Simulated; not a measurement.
# Timings for BSi2H3: HF and r²SCAN

BSi2H3 (SMILES B[SiH]=[Si]) has 6 atoms, and is taken here as neutral and with spin multiplicity 3, which need not be its ground state. A run at the r²SCAN-D4/def2-SVP level (65 basis functions) finished in 14 s, on 1 thread of an Intel Xeon at 2.5 GHz (Skylake/Cascade Lake). Every run below took under a minute.

Neighbour distances: Si–Si 2.23 Å, B–Si 1.92 Å, Si–H 1.51 Å, B–H 1.18 Å. Single points, run with an electronic-structure code. Settings: unrestricted. Each run used 1 thread of an Intel Xeon at 2.5 GHz (Skylake/Cascade Lake).

| Method | Basis | Energy (hartree) | Wall time | Notes |
| --- | --- | --- | --- | --- |
| r²SCAN-D4 | def2-SVP (65 functions) | −605.20484 | 14 s | no search from other starts |
| HF | STO-3G (26 functions) | −597.16551 | 4.8 s |  |

No cost ratio is given, since the runs differ in settings. A busy host probably lengthened the runs of r²SCAN-D4/def2-SVP and HF/STO-3G.

The r²SCAN-D4/def2-SVP run was launched with `dft run input.yaml --threads 1 --pin off --max-ram 2610MiB --events-out events.jsonl --progress --plain --runs-dir runs`.

Times are wall-clock times, each measured once on a shared host, where other jobs can slow it. The program was a development build of December 2026, and later builds may differ in speed. Unless noted, its times include a search for a lower state from other starts. The results hold for the settings shown, and need not be converged.
